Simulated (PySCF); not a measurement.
C5H13AsGe: results and run times by method

C5H13AsGe (SMILES C=[CH][GeH2][AsH]C(C)C) has 20 atoms, and is taken here as neutral and with spin multiplicity 1. An NMR calculation at the PBE0/pcSseg-1 level (232 basis functions) took 2.1 min in PySCF, on 1 thread of an Arm Neoverse N1. Every run below took under five minutes.

Neighbour distances include: Ge–As 2.42 Å, C–As 2.00 Å, Ge–C 1.95 Å, C–C 1.34 to 1.52 Å. NMR calculations, computed with PySCF 2.14.0 (with in-house routines). Settings: pcSseg-1 (232 functions); density fitting. Hardware for each run: 1 thread of an Arm Neoverse N1.

Method   Mean C shielding (ppm)  Mean H shielding (ppm)  HOMO–LUMO gap (eV)  Wall time  Notes
PBE0     111.2                   28.16                   6.63                2.1 min    also field gradients and fields on a grid
ωB97X-D  111.8                   28.33                   10.19               2.2 min

No cost ratio is given, since the runs differ in settings.

Times are wall-clock times, each measured once on a host shared with other jobs, which makes it rough. The results hold for the settings shown, and need not be converged.
